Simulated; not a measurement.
The cost of calculations on C2H7NOSi2

C2H7NOSi2 (SMILES OC1=N[SiH2]C[SiH2]1) has 13 atoms, and is taken here as neutral and with spin multiplicity 1. A run at the CCSD(T)/def2-TZVPP level (306 basis functions) took 9.5 s, on one NVIDIA H100 GPU and 2 threads of an AMD EPYC 7R13 (Zen 3). Every run below took under a minute.

Neighbour distances include: Si–N 1.74 Å, Si–C 1.87 to 1.91 Å, C–O 1.34 Å, C–N 1.27 Å. Single points, run with an electronic-structure code. Hardware for each run: one NVIDIA H100 GPU and 2 threads of an AMD EPYC 7R13 (Zen 3).

Method     Basis                       Energy (hartree)  Correlation energy (hartree)  HOMO–LUMO gap (eV)  Dipole (D)  Wall time  Notes
PBE-D4     def2-TZVPP (306 functions)  −788.98526        –                             4.55                0.90        11 s       also forces
r²SCAN-D4  def2-TZVPP (306 functions)  −789.36148        –                             4.98                0.96        11 s       also forces
B3LYP-D4   def2-TZVPP (306 functions)  −789.58810        –                             6.46                1.07        16 s       also forces
PBE0-D4    def2-TZVPP (306 functions)  −789.05130        –                             6.91                –           31 s
ωB97X-V    def2-TZVPP (306 functions)  −789.36893        –                             11.56               –           13 s
B2PLYP     def2-TZVPP (306 functions)  −789.11928        –                             –                   –           8.5 s      14 frozen orbitals
MP2        def2-QZVPP (578 functions)  −788.23156        −1.07300                      –                   –           11 s       14 frozen orbitals
CCSD(T)    def2-TZVPP (306 functions)  −788.22279        −1.09177                      –                   –           9.5 s      14 frozen orbitals

No ratio to PBE-D4/def2-TZVPP is drawn for the higher levels, because of different settings or a GPU on a shared host.

The CCSD(T)/def2-TZVPP run was launched with:
    dft run in.yaml --threads 2 --pin off --events-out ev --progress --plain --max-ram 32768MiB --backend cuda --devices 0, --max-vram 18GiB

Each time is the wall time of a single run on a host shared with other jobs, which makes it rough. Other jobs may have used the GPU too. The times of the program are those of a development build of December 2026. Unless noted, its times include a search for a lower state from other starts. Results belong to these settings; their convergence is not shown here.
